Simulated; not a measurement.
The cost of calculations on B2GeH4Cl2

B2GeH4Cl2 (SMILES [BH3-][Ge+]([Cl])[BH]Cl) has 9 atoms, and is taken here as neutral and with spin multiplicity 1. A run at the r²SCAN-D4/def2-SVP level (116 basis functions) took 1.8 s, on 2 threads of an Intel Xeon Platinum 8488C (Sapphire Rapids). Every run below took under ten seconds.

Neighbour distances: Ge–Cl 2.16 Å, B–Ge 2.11 to 2.16 Å, B–Cl 1.68 Å, B–H 1.17 to 1.19 Å. Single points, run with an electronic-structure code. Each run used 2 threads of an Intel Xeon Platinum 8488C (Sapphire Rapids).

Method     Basis                     Energy (hartree)  HOMO–LUMO gap (eV)  Wall time  Notes
r²SCAN-D4  def2-SVP (116 functions)  −3048.83848       2.86                1.8 s      no search from other starts
HF         STO-3G (50 functions)     −3012.00695       –                   0.52 s

No cost ratio is given, since the runs differ in settings.

The r²SCAN-D4/def2-SVP run was launched with:
    dft run input.yaml --threads 2 --pin off --max-ram 4350MiB --events-out events.jsonl --progress --plain --runs-dir runs

Each time is the wall time of a single run on a shared host, where other jobs can slow it. The program was a development build of December 2026, and later builds may differ in speed. Unless noted, its times include a search for a lower state from other starts. The results hold for the settings shown, and need not be converged.
